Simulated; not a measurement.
# What LDA and CCSD(T) cost for C3H7GaO

C3H7GaO has 12 atoms, and is taken here as neutral and with spin multiplicity 1. A run at the CCSD(T)/def2-TZVPP level (270 basis functions) finished in 5.9 min, on 4 threads of an Arm Neoverse V1.

Neighbour distances include: Ga–O 1.83 Å, Ga–C 1.95 to 2.38 Å, C–O 1.43 Å, C–C 1.54 Å. Single points, computed with an electronic-structure code. Hardware for each run: 4 threads of an Arm Neoverse V1.

| Method | Basis | Energy (hartree) | Correlation energy (hartree) | HOMO–LUMO gap (eV) | Dipole (D) | Wall time | Notes |
| --- | --- | --- | --- | --- | --- | --- | --- |
| LDA | def2-TZVPP (270 functions) | −2114.00894 | – | 4.43 | – | 1.6 s |  |
| BLYP-D4 | def2-TZVPP (270 functions) | −2118.69809 | – | 4.47 | – | 2.4 s |  |
| B97M-V | def2-TZVPP (270 functions) | −2118.29832 | – | 4.93 | – | 13 s |  |
| r²SCAN-D4 | def2-TZVPP (270 functions) | −2118.57041 | – | 5.03 | 2.52 | 6.5 s | also forces |
| CAM-B3LYP-D4 | def2-TZVPP (270 functions) | −2118.71969 | – | 9.02 | – | 4.8 s |  |
| HSE06-D4 | def2-TZVPP (270 functions) | −2118.20464 | – | 5.95 | – | 4.5 s |  |
| PBE0-D4 | def2-TZVPP (270 functions) | −2118.21626 | – | 6.72 | – | 4.1 s |  |
| B2PLYP | def2-TZVPP (270 functions) | −2118.16289 | – | – | – | 7.5 s | 13 frozen orbitals |
| MP2 | def2-QZVPP (527 functions) | −2117.19341 | −1.28593 | – | – | 34 s | 13 frozen orbitals |
| RPA@PBE | def2-TZVPP (270 functions) | −2117.35830 | −1.57319 | – | – | 8.0 s | 13 frozen orbitals |
| CCSD(T) | def2-TZVPP (270 functions) | −2116.91268 | −1.05419 | – | – | 5.9 min | 13 frozen orbitals |

With matching settings and hardware, B2PLYP/def2-TZVPP took about 4.8 times as long as LDA/def2-TZVPP, RPA@PBE/def2-TZVPP about 5.2 times and CCSD(T)/def2-TZVPP about 230 times. No ratio to LDA/def2-TZVPP is drawn for r²SCAN-D4/def2-TZVPP or MP2/def2-QZVPP, since the runs differ in settings.

The CCSD(T)/def2-TZVPP run was launched with `dft run in.yaml --threads 4 --pin off --events-out ev --progress --plain --max-ram 10444MiB`.

Each time is the wall time of a single run on a host shared with other jobs, which makes it rough. The program was a development build of December 2026, and later builds may differ in speed. Unless noted, its times include a search for a lower state from other starts. Results belong to these settings; their convergence is not shown here.
